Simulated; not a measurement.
# PtSe2 at 6 levels of theory: results, times and hardware

PtSe2 has 3 atoms, and is taken here as neutral and with spin multiplicity 1. A run at the CCSD(T)/def2-TZVPP level (152 basis functions) took 35 s, on 4 threads of an Arm Neoverse V2, building on an earlier run. Every run below took under a minute.

Neighbour distances: Pt–Se 2.38 Å, Se–Se 2.31 Å. Single points, run with an electronic-structure code. Settings: no search from other starts; core potential; started from an earlier run. Each one ran with 4 threads of an Arm Neoverse V2.

| Method | Basis | Energy (hartree) | Correlation energy (hartree) | HOMO–LUMO gap (eV) | Dipole (D) | Wall time | Notes |
| --- | --- | --- | --- | --- | --- | --- | --- |
| LDA | def2-TZVP (136 functions) | −4915.48314 | – | – | – | 0.80 s |  |
| PBE-D4 | def2-TZVP (136 functions) | −4921.81524 | – | – | 2.06 | 1.6 s | also forces |
| r²SCAN-D4 | def2-TZVP (136 functions) | −4922.50454 | – | 0.13 | – | 3.0 s |  |
| B3LYP-D4 | def2-TZVP (136 functions) | −4922.59009 | – | 1.38 | – | 1.9 s |  |
| PBE0-D4 | def2-TZVP (136 functions) | −4921.90366 | – | 1.77 | – | 2.0 s |  |
| CCSD(T) | def2-TZVPP (152 functions) | −4919.26839 | −1.14830 | – | – | 35 s | 18 frozen orbitals |

No ratio to PBE-D4/def2-TZVP is drawn for the higher levels, since the runs differ in settings.

The CCSD(T)/def2-TZVPP run was launched with `dft run in.yaml --threads 4 --pin off --events-out ev --progress --plain --max-ram 3916MiB`.

Each time is the wall time of a single run on a host shared with other jobs, which makes it rough. The times of the program are those of a development build of December 2026. The results hold for the settings shown, and need not be converged.
